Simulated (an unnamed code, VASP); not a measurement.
# Timings for Cd2TeS: PBE, G₀W₀@PBE and more

The system is a crystal of composition Cd2TeS. A run at the G₀W₀@PBE level (4 atoms, 4×4×2 k mesh) took 26 min in VASP, with 1 MPI rank on an Intel Xeon 6975P-C (Granite Rapids).

Cell: 4 atoms, space group P-4m2, edges of 4.408, 4.408 and 6.182 Å, angles of 90°, 30.03 Å³ per atom. Single points, computed with VASP 6.6.1. Settings: no spin polarisation.

| Method | Basis | k mesh | Gap (eV) | Pressure (GPa) | Largest force (eV/Å) | Wall time | Hardware | Notes |
| --- | --- | --- | --- | --- | --- | --- | --- | --- |
| PBE | PAW (Cd, S, Te), 500 eV | 4×4×2 | 0.49 | 1.5 | 0.029 | 27 s | 1 MPI rank, Intel Xeon | also forces and stress |
| r²SCAN | PAW (Cd, S, Te), 550 eV | 4×4×2 | 0.91 | 0.2 | 0.019 | 1.8 min | 1 MPI rank, AMD EPYC (Zen 5) | also forces and stress |
| HSE06 | PAW (Cd, S, Te), 400 eV | 4×4×2 | 1.32 | −0.1 | 0.056 | 16 min | 1 MPI rank, Intel Xeon (Emerald Rapids) | also forces and stress |
| HSE06 | PAW (Cd, S, Te), 400 eV | 4×4×4 | 1.32 | −0.1 | 0.052 | 43 min | 1 MPI rank, Intel Xeon | also forces and stress |
| PBE0 | PAW (Cd, S, Te), 400 eV | 4×4×4 | 1.97 | −0.3 | 0.053 | 34 min | 4 MPI ranks, AMD EPYC 7R13 (Zen 3) | also forces and stress |
| G₀W₀@LDA | PAW (Cd_GW, S_GW, Te_GW), 500 eV | 4×4×2 | 0.87 | – | – | 26 min | 1 MPI rank, Intel Xeon | 177 bands; screening to 60 eV; PRECFOCK = Fast |
| G₀W₀@PBE | PAW (Cd_GW, S_GW, Te_GW), 500 eV | 4×4×2 | 1.08 | – | – | 26 min | 1 MPI rank, Intel Xeon 6975P-C (Granite Rapids) | 376 bands; screening to 120 eV; PRECFOCK = Fast |
| G₀W₀@r²SCAN | PAW (Cd_GW, S_GW, Te_GW), 500 eV | 4×4×2 | 1.27 | – | – | 25 min | 1 MPI rank, Intel Xeon | 177 bands; screening to 60 eV; PRECFOCK = Fast |

No ratio to PBE is drawn for the higher levels, since the runs differ in hardware or settings. The 0.87 eV of G₀W₀@LDA is a quasiparticle gap; its starting point has 0.27 eV. The times of r²SCAN, HSE06 (4×4×2 mesh), HSE06 (4×4×4 mesh) and PBE0 include a first step with PBE, which took 23 s, 14 s, 18 s and 52 s. Of the 25 min for G₀W₀@r²SCAN, the GW step itself took 9.6 min. A busy host probably lengthened the run of PBE0.

The cell is the same as above. Single points, run with the unnamed code. Settings: no spin polarisation.

| Method | Basis | k mesh | Gap (eV) | Pressure (GPa) | Largest force (eV/Å) | Notes |
| --- | --- | --- | --- | --- | --- | --- |
| PBE | PAW, 420 eV | 6×6×4 | 0.50 | 1.2 | 0.009 | also forces, stress and bands on a path |
| r²SCAN | PAW, 500 eV | 6×6×4 | 0.93 | 0.0 | 0.000 | also forces and stress |
| HSE06 | PAW, 420 eV | 4×4×2 | 1.35 | 0.2 | 0.033 | also forces, stress and bands on a path |
| G₀W₀@PBE | PAW, 420 eV | 4×4×2 | 0.99 | – | – | 451 empty bands; screening to 140 eV; contour deformation |

No ratio to PBE is drawn for r²SCAN, HSE06 or G₀W₀@PBE, since the runs differ in hardware or settings. The 0.99 eV of G₀W₀@PBE is a quasiparticle gap; its starting point has 0.49 eV.

Starting cell: 4 atoms, space group P-4m2, edges of 4.442, 4.442 and 6.255 Å, angles of 90°, 30.85 Å³ per atom. Relaxation of cell and atoms, run with VASP 6.6.1. Settings: plane waves to 550 eV with PAW (Cd, S, Te); a 6×6×4 k mesh; no spin polarisation. r²SCAN took 22 min with 1 MPI rank on an Intel Xeon. Result: relaxed volume 30.12 Å³/atom, gap 0.92 eV.

The time of r²SCAN includes a first relaxation with PBE, which took 3.1 min.

Each step of the G₀W₀@PBE (VASP) run was launched with `mpirun -np 1 vasp_std > vasp.out`.

Each time is the wall time of a single run on a shared host, where other jobs can slow it. Gaps are read on the k mesh, which can miss the band edges. Results belong to these settings; their convergence is not shown here.
